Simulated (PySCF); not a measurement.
# What CAM-B3LYP and PBE0 cost for C5H5FS

C5H5FS (SMILES FCSC=C1C=C1) has 12 atoms, and is taken here as neutral and with spin multiplicity 1. An NMR calculation at the PBE0/pcSseg-1 level (151 basis functions) needed 19 s in PySCF, on 1 thread of an Arm Neoverse V1.

Neighbour distances: C–S 1.70 to 1.79 Å, C–F 1.46 Å, C–C 1.28 to 1.46 Å, C–H 1.06 to 1.15 Å. TDDFT calculation with polarisability, computed with PySCF 2.14.0 (with in-house routines). Settings: def2-SVPD (190 functions); density fitting. CAM-B3LYP (5 singlets and 2 triplets) took 34 s on 1 thread of an Arm Neoverse V1. Result: lowest singlet excitation 4.46 eV, HOMO–LUMO gap 7.44 eV.

The geometry is the same as above. NMR calculation with field gradients, computed with PySCF 2.14.0 (with in-house routines). Settings: pcSseg-1 (151 functions); density fitting. PBE0 took 19 s on 1 thread of an Arm Neoverse V1. Result: mean C shielding 71.8 ppm, mean H shielding 24.77 ppm, HOMO–LUMO gap 5.07 eV.

Times are wall-clock times, each measured once on a shared host, where other jobs can slow it. Results belong to these settings; their convergence is not shown here.
